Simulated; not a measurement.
# The cost of calculations on CH6BGeLi

CH6BGeLi (SMILES [LiH-][GeH+][CH2]B) has 10 atoms, and is taken here as neutral and with spin multiplicity 1. A run at the r²SCAN-D4/def2-SVP level (99 basis functions) needed 2.2 s, on 2 threads of an Arm Neoverse V1.

Neighbour distances include: Ge–C 2.10 Å, Li–Ge 2.60 Å, B–C 1.52 Å, Ge–H 1.74 Å. Single points, run with an electronic-structure code. Each run used 2 threads of an Arm Neoverse V1.
- r²SCAN-D4 (def2-SVP, 99 functions; no search from other starts): 2.2 s; energy −2150.65481 hartree
- HF (STO-3G, 39 functions): 0.20 s; energy −2124.26782 hartree

No ratio is drawn from the two times, since the runs differ in settings.

The r²SCAN-D4/def2-SVP run was launched with `dft run input.yaml --threads 2 --pin off --max-ram 4350MiB --events-out events.jsonl --progress --plain --runs-dir runs`.

Each time is the wall time of a single run on a shared host, where other jobs can slow it. The program was a development build of December 2026, and later builds may differ in speed. Unless noted, its times include a search for a lower state from other starts. The results hold for the settings shown, and need not be converged.
